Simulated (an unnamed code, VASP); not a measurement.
# The cost of calculations on CaTiN2

The system is a crystal of composition CaTiN2. A relaxation of cell and atoms at the r²SCAN+rVV10 level (4 atoms, 8×8×8 k mesh) needed 64 s in the unnamed code, on 2 threads of an Arm Neoverse V2.

Starting cell: 4 atoms, space group R3m, edges of 6.157 Å, angles of 32.2°, 14.70 Å³ per atom. Relaxation of cell and atoms, run with the unnamed code. Settings: plane waves to 500 eV with PAW; an 8×8×8 k mesh; no spin polarisation. r²SCAN+rVV10 took 64 s on 2 threads of an Arm Neoverse V2. Result: relaxed volume 14.87 Å³/atom, gap 2.49 eV.

Another cell: 8 atoms, space group P3m1, edges of 6.483, 5.548 and 12.967 Å, angles of 31.2°, 30° and 31.2°, 13.52 Å³ per atom. Single point with forces and stress, run with VASP 6.6.1. Settings: plane waves to 600 eV with PAW (Ca_sv, N, Ti_sv); a 6×6×4 k mesh; no spin polarisation; PBEsol. Result: gap 2.10 eV, pressure 0.4 GPa, largest force 0.094 eV/Å.

The r²SCAN+rVV10 run was launched with `dft run input.yaml --threads 2 --pin off --max-ram 2211MiB --backend cpu --events-out ev --progress --plain --runs-dir out`.

Each time is the wall time of a single run on a shared host, where other jobs can slow it. The times of the unnamed code are those of a development build of December 2026. Gaps are read on the k mesh, which can miss the band edges. The results hold for the settings shown, and need not be converged.
